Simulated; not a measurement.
# The cost of calculations on MoO2

MoO2 has 3 atoms, and is taken here with a charge of +1 and with spin multiplicity 4, which need not be its ground state. A run at the CCSD(T)/def2-TZVPP level (118 basis functions) took 9.5 s, on 4 threads of an Arm Neoverse V1, building on an earlier run. Every run below took under ten seconds.

Neighbour distances: Mo–O 1.71 Å. Single points, computed with an electronic-structure code. Settings: unrestricted; core potential; started from an earlier run. Hardware for each run: 4 threads of an Arm Neoverse V1.

| Method | Basis | Energy (hartree) | Correlation energy (hartree) | Wall time | Notes |
| --- | --- | --- | --- | --- | --- |
| LDA | def2-TZVP (102 functions) | −217.14657 | – | 0.55 s | no search from other starts |
| PBE-D4 | def2-TZVP (102 functions) | −218.23126 | – | 1.1 s | no search from other starts |
| r²SCAN-D4 | def2-TZVP (102 functions) | −218.30647 | – | 2.4 s | no search from other starts |
| HF | def2-TZVP (102 functions) | −216.96210 | – | 0.85 s | no search from other starts |
| LC-ωPBE | def2-TZVP (102 functions) | −218.22937 | – | 2.9 s | no search from other starts |
| PBE0-D4 | def2-TZVP (102 functions) | −218.15762 | – | 2.8 s |  |
| B2PLYP | def2-TZVP (102 functions) | −218.13268 | – | 2.8 s | 2 frozen orbitals; no search from other starts |
| MP2 | def2-TZVP (102 functions) | −217.75672 | −0.79460 | 0.80 s | 2 frozen orbitals; no search from other starts |
| RPA@PBE | def2-TZVP (102 functions) | −218.12563 | −1.25897 | 1.6 s | 2 frozen orbitals; no search from other starts |
| CCSD(T) | def2-TZVPP (118 functions) | −217.91196 | −0.94184 | 9.5 s | 2 frozen orbitals; no search from other starts |

No ratio to PBE-D4/def2-TZVP is drawn for the higher levels, because of different settings or a start from an earlier run. ⟨S²⟩ of the unrestricted determinant reaches 4.09, against 3.75 for a pure spin state. The T1 diagnostic reaches 0.059, so coupled cluster is less dependable here than usual.

The CCSD(T)/def2-TZVPP run was launched with `dft run in.yaml --threads 4 --pin off --events-out ev --progress --plain --max-ram 3916MiB`.

Each time is the wall time of a single run on a host shared with other jobs, which makes it rough. The program was a development build of December 2026, and later builds may differ in speed. Unless noted, its times include a search for a lower state from other starts. The results hold for the settings shown, and need not be converged.
